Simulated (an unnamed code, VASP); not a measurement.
# Cu2HgSnS4: results and run times by method

The system is a crystal of composition Cu2HgSnS4. A relaxation of cell and atoms at the r²SCAN+rVV10 level (8 atoms, 6×6×6 k mesh) needed 3.7 h in VASP, with 1 MPI rank on an Intel Xeon (Emerald Rapids).

Starting cell: 8 atoms, space group I-4, edges of 6.747 Å, angles of 131.9°, 131.9° and 70.3°, 20.82 Å³ per atom. Relaxation of cell and atoms, run with VASP 6.6.1. Settings: plane waves to 660 eV with PAW (Cu, Hg, S, Sn_d); a 6×6×6 k mesh; no spin polarisation. r²SCAN+rVV10 took 3.7 h with 1 MPI rank on an Intel Xeon (Emerald Rapids). Result: relaxed volume 21.08 Å³/atom, no gap.

The time of r²SCAN+rVV10 includes a first relaxation with PBE, which took 65 min.

Starting cell: 8 atoms, space group P1, edges of 6.696, 6.800 and 6.763 Å, angles of 132.2°, 132.3° and 70.1°, 20.62 Å³ per atom. Relaxation of cell and atoms, computed with the unnamed code. Settings: plane waves to 420 eV with PAW; a 4×4×4 k mesh; no spin polarisation; PBEsol. Result: relaxed volume 20.82 Å³/atom, no gap.

Each step of the r²SCAN+rVV10 run was launched with `mpirun -np 1 vasp_std > vasp.out`.

Times are wall-clock times, each measured once on a host shared with other jobs, which makes it rough. The unnamed code was a development build of December 2026. The results hold for the settings shown, and need not be converged.
